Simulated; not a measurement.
# Cd2ZnS3: results and run times by method

The system is a crystal of composition Cd2ZnS3. A run at the r²SCAN level (12 atoms, 6×6×4 k mesh) needed 7.1 min, on 4 threads of an Intel Xeon at 2.5 GHz (Skylake/Cascade Lake).

Cell: 12 atoms, space group Cmc2_1, edges of 7.065, 7.065 and 6.633 Å, angles of 90°, 90° and 60°, 23.89 Å³ per atom. Single points with forces, stress, bands on a path, DOS, populations and fields on a grid, run with an electronic-structure code. Settings: a 6×6×4 k mesh; no spin polarisation. Each one ran with 4 threads of an Intel Xeon at 2.5 GHz (Skylake/Cascade Lake).

| Method | Basis | Gap (eV) | Pressure (GPa) | Largest force (eV/Å) | Wall time |
| --- | --- | --- | --- | --- | --- |
| PBE | PAW, 420 eV | 1.35 | 0.0 | 0.006 | 4.2 min |
| r²SCAN | PAW, 500 eV | 1.83 | −1.6 | 0.043 | 7.1 min |

No cost ratio is given, since the runs differ in settings.

The r²SCAN run was launched with `dft run input.yaml --threads 4 --pin off --max-ram 8192MiB --backend cpu --events-out ev --progress --plain --runs-dir out`.

Times are wall-clock times, each measured once on a shared host, where other jobs can slow it. The times of the program are those of a development build of December 2026. Gaps are read on the k mesh, which can miss the band edges. Results belong to these settings; their convergence is not shown here.
